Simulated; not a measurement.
# GaAlHCl: results and run times by method

GaAlHCl has 4 atoms, and is taken here with a charge of +1 and with spin multiplicity 4, which need not be its ground state. A run at the CCSDT(Q)/cc-pVDZ level (68 basis functions) finished in 2.5 min, on 1 thread of an Arm Neoverse V2. Every run below took under five minutes.

Neighbour distances: Ga–Cl 2.17 Å, Ga–Al 2.48 Å, Ga–H 1.57 Å. Single points, computed with an electronic-structure code. Settings: unrestricted. Each one ran with 1 thread of an Arm Neoverse V2.

| Method | Basis | Energy (hartree) | Correlation energy (hartree) | Wall time | Notes |
| --- | --- | --- | --- | --- | --- |
| PBE | cc-pVDZ (68 functions) | −2627.05810 | – | 16 s |  |
| revPBE | cc-pVDZ (68 functions) | −2627.40271 | – | 14 s |  |
| r²SCAN | cc-pVDZ (68 functions) | −2627.60464 | – | 42 s |  |
| HF | cc-pVDZ (68 functions) | −2624.87884 | – | 8.0 s |  |
| B3LYP | cc-pVDZ (68 functions) | −2627.74931 | – | 7.0 s |  |
| PBE0 | cc-pVDZ (68 functions) | −2627.15045 | – | 7.0 s |  |
| ωB97M-V | cc-pVDZ (68 functions) | −2627.50787 | – | 31 s |  |
| B2PLYP | cc-pVDZ (68 functions) | −2626.97932 | – | 16 s | 24 frozen orbitals |
| MP2 | 6-31G* (75 functions) | −2624.77780 | −0.18681 | 16 s | 24 frozen orbitals |
| RPA@PBE | cc-pVDZ (68 functions) | −2625.24207 | −0.41748 | 20 s | 24 frozen orbitals |
| CCSD | cc-pVDZ (68 functions) | −2625.13050 | −0.25166 | 67 s | 19 frozen orbitals |
| CCSD(T) | cc-pVDZ (68 functions) | −2625.11921 | −0.24037 | 57 s | 24 frozen orbitals |
| CCSDT(Q) | cc-pVDZ (68 functions) | −2625.12342 | −0.24458 | 2.5 min | 24 frozen orbitals |

No ratio to PBE/cc-pVDZ is drawn for the higher levels, because of different settings or searches for a lower state. CCSDT(Q)/cc-pVDZ lies 4.21 millihartree below CCSD(T)/cc-pVDZ. The T1 diagnostic reaches 0.096, so coupled cluster is less dependable here than usual.

The CCSDT(Q)/cc-pVDZ run was launched with `dft run in.yaml --threads 1 --pin off --events-out ev --progress --plain --max-ram 2393MiB`.

Times are wall-clock times, each measured once on a shared host, where other jobs can slow it. The times of the program are those of a development build of December 2026. Unless noted, its times include a search for a lower state from other starts. Results belong to these settings; their convergence is not shown here.
